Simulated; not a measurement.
# The cost of calculations on CH4F2NSi

CH4F2NSi (SMILES NC[Si](F)F) has 9 atoms, and is taken here as neutral and with spin multiplicity 2. A run at the r²SCAN-D4/def2-SVP level (94 basis functions) took 1.9 s, on 2 threads of an Intel Xeon 6975P-C (Granite Rapids). Every run below took under ten seconds.

Neighbour distances include: Si–F 1.62 Å, Si–C 1.91 Å, C–N 1.45 Å, N–H 1.01 Å. Single points, run with an electronic-structure code. Settings: unrestricted. Each one ran with 2 threads of an Intel Xeon 6975P-C (Granite Rapids).

| Method | Basis | Energy (hartree) | Wall time | Notes |
| --- | --- | --- | --- | --- |
| r²SCAN-D4 | def2-SVP (94 functions) | −584.01911 | 1.9 s | no search from other starts |
| HF | STO-3G (33 functions) | −575.13879 | 0.22 s |  |

No cost ratio is given, since the runs differ in settings.

The r²SCAN-D4/def2-SVP run was launched with `dft run input.yaml --threads 2 --pin off --max-ram 4350MiB --events-out events.jsonl --progress --plain --runs-dir runs`.

Times are wall-clock times, each measured once on a host shared with other jobs, which makes it rough. The program was a development build of December 2026, and later builds may differ in speed. Unless noted, its times include a search for a lower state from other starts. The results hold for the settings shown, and need not be converged.
